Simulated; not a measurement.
# C5H13Ga: results and run times by method

C5H13Ga has 19 atoms, and is taken here as neutral and with spin multiplicity 1. A run at the RPA@PBE/def2-TZVP level (281 basis functions) took 11 s, on 4 threads of an Arm Neoverse V2, building on an earlier run. Every run below took under a minute.

Neighbour distances: Ga–C 1.98 Å, C–C 1.52 to 1.53 Å, C–H 1.10 to 1.11 Å. Single points, computed with an electronic-structure code. Settings: def2-TZVP (281 functions); no search from other starts; started from an earlier run. Each one ran with 4 threads of an Arm Neoverse V2.

| Method | Energy (hartree) | Correlation energy (hartree) | HOMO–LUMO gap (eV) | Dipole (D) | Wall time | Notes |
| --- | --- | --- | --- | --- | --- | --- |
| PBE-D4 | −2122.71466 | – | 4.43 | 0.04 | 4.6 s | also forces |
| B97M-V | −2122.91732 | – | 4.80 | – | 17 s |  |
| r²SCAN-D4 | −2123.14985 | – | 4.93 | – | 7.5 s |  |
| HF | −2120.22442 | – | 12.12 | – | 4.2 s |  |
| CAM-B3LYP-D4 | −2123.29401 | – | 8.65 | – | 7.5 s |  |
| PBE0-D4 | −2122.79465 | – | 6.44 | – | 6.5 s |  |
| MP2 | −2121.31638 | −1.09193 | – | – | 6.0 s | 14 frozen orbitals |
| RPA@PBE | −2121.96274 | −1.81081 | – | – | 11 s | 14 frozen orbitals |

No ratio to PBE-D4 is drawn for the higher levels, since the runs differ in settings.

The RPA@PBE run was launched with `dft run in.yaml --threads 4 --pin off --events-out ev --progress --plain --max-ram 4787MiB`.

Each time is the wall time of a single run on a host shared with other jobs, which makes it rough. The program was a development build of December 2026, and later builds may differ in speed. The results hold for the settings shown, and need not be converged.
